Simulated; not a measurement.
# What PBE and CCSD(T) cost for CH6BNOSi

CH6BNOSi (SMILES CB1O[SiH]1N) has 11 atoms, and is taken here as neutral and with spin multiplicity 1. A run at the CCSD(T)/def2-TZVPP level (250 basis functions) finished in 2.2 min, on 4 threads of an Arm Neoverse V1. Every run below took under five minutes.

Neighbour distances include: Si–O 1.75 Å, Si–N 1.70 Å, B–Si 1.90 Å, B–O 1.35 Å. Single points, computed with an electronic-structure code. Hardware for each run: 4 threads of an Arm Neoverse V1.

| Method | Basis | Energy (hartree) | Correlation energy (hartree) | HOMO–LUMO gap (eV) | Dipole (D) | Wall time | Notes |
| --- | --- | --- | --- | --- | --- | --- | --- |
| PBE-D4 | def2-TZVPP (250 functions) | −485.81497 | – | 3.90 | 1.70 | 2.4 s | also forces |
| r²SCAN-D4 | def2-TZVPP (250 functions) | −486.06962 | – | 4.37 | 1.71 | 4.5 s | also forces |
| B3LYP-D4 | def2-TZVPP (250 functions) | −486.24378 | – | 5.65 | 1.78 | 4.1 s | also forces |
| PBE0-D4 | def2-TZVPP (250 functions) | −485.85638 | – | 6.04 | – | 2.7 s |  |
| ωB97X-V | def2-TZVPP (250 functions) | −486.09528 | – | 10.50 | – | 7.5 s |  |
| B2PLYP | def2-TZVPP (250 functions) | −485.92760 | – | – | – | 4.8 s | 9 frozen orbitals |
| MP2 | def2-QZVPP (478 functions) | −485.37113 | −0.89656 | – | – | 20 s | 9 frozen orbitals |
| CCSD(T) | def2-TZVPP (250 functions) | −485.36326 | −0.90741 | – | – | 2.2 min | 9 frozen orbitals |

On like hardware and at like settings, r²SCAN-D4/def2-TZVPP took about 1.9 times as long as PBE-D4/def2-TZVPP, and B3LYP-D4/def2-TZVPP about 1.7 times. No ratio to PBE-D4/def2-TZVPP is drawn for the other higher levels, since the runs differ in settings.

Neighbour distances at the start include: Si–O 1.65 Å, Si–N 1.78 Å, B–Si 2.04 Å, B–O 1.44 Å. Geometry optimisations, run with an electronic-structure code. Settings: def2-SVP (104 functions).

| Method | Energy (hartree) | Dipole (D) | Wall time | Hardware |
| --- | --- | --- | --- | --- |
| PBE-D4 | −485.47779 | 1.82 | 21 s | 4 threads, Arm Neoverse V1 |
| r²SCAN-D4 | −485.72880 | 1.85 | 42 s | 2 threads, AMD EPYC 9R14 (Zen 4) |
| B3LYP-D4 | −485.89911 | 1.89 | 39 s | 2 threads, AMD EPYC 7R13 (Zen 3) |

No ratio to PBE-D4 is drawn for r²SCAN-D4 or B3LYP-D4, since the runs differ in hardware and settings.

The CCSD(T)/def2-TZVPP run was launched with `dft run in.yaml --threads 4 --pin off --events-out ev --progress --plain --max-ram 10444MiB`.

Each time is the wall time of a single run on a shared host, where other jobs can slow it. The times of the program are those of a development build of December 2026. Unless noted, its times include a search for a lower state from other starts. The results hold for the settings shown, and need not be converged.
